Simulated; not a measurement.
How long does CCSD(T) take for C2H5NSi?

C2H5NSi has 9 atoms, and is taken here as neutral and with spin multiplicity 1. A run at the CCSD(T)/def2-TZVPP level (205 basis functions) took 74 s, on 2 threads of an Arm Neoverse V1. Every run below took under five minutes.

Neighbour distances include: Si–C 1.83 Å, C–N 1.34 Å, C–C 1.36 Å, Si–H 1.53 Å. Single points, computed with an electronic-structure code. Settings: def2-TZVPP (205 functions). Hardware for each run: 2 threads of an Arm Neoverse V1.

Method     Energy (hartree)  Correlation energy (hartree)  HOMO–LUMO gap (eV)  Wall time  Notes
PBE-D4     −423.14530        –                             –                   2.5 s
r²SCAN-D4  −423.35067        –                             –                   5.0 s
B3LYP-D4   −423.49655        –                             –                   3.3 s
PBE0-D4    −423.17987        –                             3.97                3.5 s
ωB97M-V    −423.37786        –                             –                   11 s
CCSD(T)    −422.72604        −0.70316                      –                   74 s       8 frozen orbitals

At the same numerical settings on the same kind of machine, r²SCAN-D4 took about 2.0 times as long as PBE-D4, ωB97M-V about 4.2 times and CCSD(T) about 29 times.

The CCSD(T) run was launched with:
    dft run in.yaml --threads 2 --pin off --events-out ev --progress --plain --max-ram 4352MiB

Each time is the wall time of a single run on a host shared with other jobs, which makes it rough. The times of the program are those of a development build of December 2026. Unless noted, its times include a search for a lower state from other starts. Results belong to these settings; their convergence is not shown here.
